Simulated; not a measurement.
# Timings for LaSi31: PBE, HSE06 and more

The system is a supercell of composition LaSi31 with a charge of −2 per cell. A run at the HSE06 level (32 atoms, 1×1×1 shifted k mesh) finished in 30 s, on 8 threads of an Intel Xeon 6975P-C (Granite Rapids), building on an earlier run. Every run below took under a minute.

Cell: 32 atoms, edges of 9.474 Å, angles of 109.5°, 20.46 Å³ per atom. Single points with forces, run with an electronic-structure code. Settings: a 1×1×1 shifted k mesh; spin-polarised; total moment held. Each one ran with 8 threads of an Intel Xeon 6975P-C (Granite Rapids).

| Method | Basis | Gap (eV) | Largest force (eV/Å) | Net moment (μB) | Wall time | Notes |
| --- | --- | --- | --- | --- | --- | --- |
| PBE | PAW (an earlier set), 550 eV | 0.29 | 0.011 | 1.00 | 5.4 s |  |
| r²SCAN | PAW (an earlier set), 500 eV | 0.40 | 0.167 | 1.00 | 7.3 s |  |
| HSE06 | PAW (an earlier set), 420 eV | – | 0.182 | – | 30 s | started from an earlier run; also populations, field gradients and analysis of states |

No ratio to PBE is drawn for r²SCAN or HSE06, since the runs differ in settings. At one k point in this cell, the results of HSE06 may be off.

The HSE06 run was launched with `dft run input.yaml --threads 8 --pin off --max-ram 18841MiB --backend cpu --events-out ev --progress --plain --runs-dir out`.

Each time is the wall time of a single run on a shared host, where other jobs can slow it. The program was a development build of December 2026, and later builds may differ in speed. With spin, its times can include a search for a lower state. Gaps lie between the cell's highest filled and lowest empty level on the k mesh. The 1×1×1 mesh is coarse, and a denser one would cost more. The results hold for the settings shown, and need not be converged.
